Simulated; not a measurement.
# The cost of calculations on AgSbO3

The system is a crystal of composition AgSbO3. A run at the HSE06 level (5 atoms, 4×4×4 k mesh) finished in 11 s, on 4 threads of an Arm Neoverse V2.

Cell: 5 atoms, space group Pm-3m, edges of 3.924 Å, angles of 90°, 12.09 Å³ per atom. Single points with forces, stress and fields on a grid, computed with an electronic-structure code. Settings: no spin polarisation.
- PBE (plane waves to 420 eV with PAW; 4×4×4 mesh): 0.67 s on 4 threads of an Arm Neoverse V2; no gap, pressure 8.4 GPa
- r²SCAN (plane waves to 500 eV with PAW; 6×6×6 mesh; also bands on a path): 2.7 s on 2 threads of an AMD EPYC 7R13 (Zen 3); no gap, pressure 0.0 GPa
- HSE06 (plane waves to 420 eV with PAW; 4×4×4 mesh): 11 s on 4 threads of an Arm Neoverse V2; gap 0.59 eV, pressure −0.7 GPa

No ratio to PBE is drawn for r²SCAN or HSE06, because of different hardware or settings or a very short run. HSE06 gives a gap of 0.59 eV where PBE gives none.

Starting cell: 5 atoms, space group Pm-3m, edges of 3.993 Å, angles of 90°, 12.73 Å³ per atom. Relaxation of cell and atoms, computed with an electronic-structure code. Further output: fields on a grid. Settings: plane waves to 500 eV with PAW; a 6×6×6 k mesh; no spin polarisation. r²SCAN took 7.3 s on 2 threads of an AMD EPYC 7R13 (Zen 3). Result: relaxed volume 12.09 Å³/atom, no gap.

The HSE06 run was launched with `dft run input.yaml --threads 4 --pin off --max-ram 4608MiB --backend cpu --events-out ev --progress --plain --runs-dir out`.

Each time is the wall time of a single run on a host shared with other jobs, which makes it rough. The program was a development build of December 2026, and later builds may differ in speed. Gaps are read on the k mesh, which can miss the band edges. The results hold for the settings shown, and need not be converged.
